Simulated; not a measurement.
# What PBE and CCSDT(Q) cost for CH2B

CH2B has 4 atoms, and is taken here with a charge of +1 and with spin multiplicity 5, which need not be its ground state. A run at the CCSDT(Q)/cc-pVTZ level (88 basis functions) took 21 s, on one NVIDIA H100 GPU and 2 threads of an AMD EPYC 7R13 (Zen 3). Every run below took under a minute.

Neighbour distances: B–C 1.53 Å, C–H 1.09 Å, B–H 1.20 Å. Single points, computed with an electronic-structure code. Settings: unrestricted.

| Method | Basis | Energy (hartree) | Correlation energy (hartree) | Wall time | Hardware | Notes |
| --- | --- | --- | --- | --- | --- | --- |
| PBE | cc-pVTZ (88 functions) | −63.35594 | – | 3.5 s | 1 × NVIDIA H100 + 2 threads, AMD EPYC 7R13 (Zen 3) |  |
| r²SCAN | cc-pVTZ (88 functions) | −63.42271 | – | 2.8 s | 1 × NVIDIA H100 + 2 threads, AMD EPYC 7R13 (Zen 3) |  |
| HF | cc-pVTZ (88 functions) | −63.10607 | – | 0.67 s | 1 thread, AMD EPYC 7R13 (Zen 3) |  |
| B3LYP | cc-pVTZ (88 functions) | −63.45500 | – | 3.6 s | 1 × NVIDIA H100 + 2 threads, AMD EPYC 7R13 (Zen 3) |  |
| PBE0 | cc-pVTZ (88 functions) | −63.36629 | – | 3.8 s | 1 × NVIDIA H100 + 2 threads, AMD EPYC 7R13 (Zen 3) |  |
| ωB97M-V | cc-pVTZ (88 functions) | −63.40786 | – | 6.5 s | 1 × NVIDIA H100 + 2 threads, AMD EPYC 7R13 (Zen 3) |  |
| B2PLYP | cc-pVTZ (88 functions) | −63.38325 | – | 4.2 s | 1 × NVIDIA H100 + 2 threads, AMD EPYC 7R13 (Zen 3) | 2 frozen orbitals |
| RPA@PBE | cc-pVTZ (88 functions) | −63.42818 | −0.34590 | 5.5 s | 1 × NVIDIA H100 + 2 threads, AMD EPYC 7R13 (Zen 3) | 2 frozen orbitals |
| CCSD(T) | cc-pVTZ (88 functions) | −63.29024 | −0.18417 | 6.0 s | 1 × NVIDIA H100 + 2 threads, AMD EPYC 7R13 (Zen 3) | 2 frozen orbitals |
| CCSD(T) | def2-QZVPP (174 functions) | −63.30288 | −0.19221 | 16 s | 4 threads, Arm Neoverse V2 | 2 frozen orbitals |
| CCSDT(Q) | cc-pVTZ (88 functions) | −63.29206 | −0.18598 | 21 s | 1 × NVIDIA H100 + 2 threads, AMD EPYC 7R13 (Zen 3) | 2 frozen orbitals |

No ratio to PBE/cc-pVTZ is drawn for the higher levels, because of different hardware or settings or searches for a lower state. CCSDT(Q)/cc-pVTZ lies 1.82 millihartree below CCSD(T)/cc-pVTZ. The T1 diagnostic reaches 0.050, so coupled cluster is less dependable here than usual. A busy host probably lengthened the run of PBE/cc-pVTZ.

The CCSDT(Q)/cc-pVTZ run was launched with `dft run in.yaml --threads 2 --pin off --events-out ev --progress --plain --max-ram 15360MiB --backend cuda --devices 0, --max-vram 18GiB`.

Each time is the wall time of a single run on a host shared with other jobs, which makes it rough. Other jobs may have used the GPU too. The program was a development build of December 2026, and later builds may differ in speed. Unless noted, its times include a search for a lower state from other starts. Results belong to these settings; their convergence is not shown here.
